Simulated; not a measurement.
# Timings for NaVCdO4: PBE and r²SCAN

The system is a crystal of composition NaVCdO4. A run at the r²SCAN level (14 atoms, 4×4×3 k mesh) finished in 36 s, on 1 thread of an Arm Neoverse V2. Every run below took under a minute.

Cell: 14 atoms, space group Cmcm, edges of 5.421, 5.421 and 7.034 Å, angles of 90°, 90° and 115°, 13.38 Å³ per atom. Single points with forces, stress, populations, fields on a grid and field gradients, computed with an electronic-structure code. Settings: a 4×4×3 k mesh; no spin polarisation. Each run used 1 thread of an Arm Neoverse V2.

| Method | Basis | Gap (eV) | Pressure (GPa) | Largest force (eV/Å) | Wall time |
| --- | --- | --- | --- | --- | --- |
| PBE | PAW, 420 eV | 3.08 | 3.2 | 0.089 | 17 s |
| r²SCAN | PAW, 500 eV | 3.50 | −1.0 | 0.367 | 36 s |

No cost ratio is given, since the runs differ in settings.

The r²SCAN run was launched with `dft run input.yaml --threads 1 --pin off --max-ram 2560MiB --backend cpu --events-out ev --progress --plain --runs-dir out`.

Times are wall-clock times, each measured once on a shared host, where other jobs can slow it. The program was a development build of December 2026, and later builds may differ in speed. Gaps are read on the k mesh, which can miss the band edges. Results belong to these settings; their convergence is not shown here.
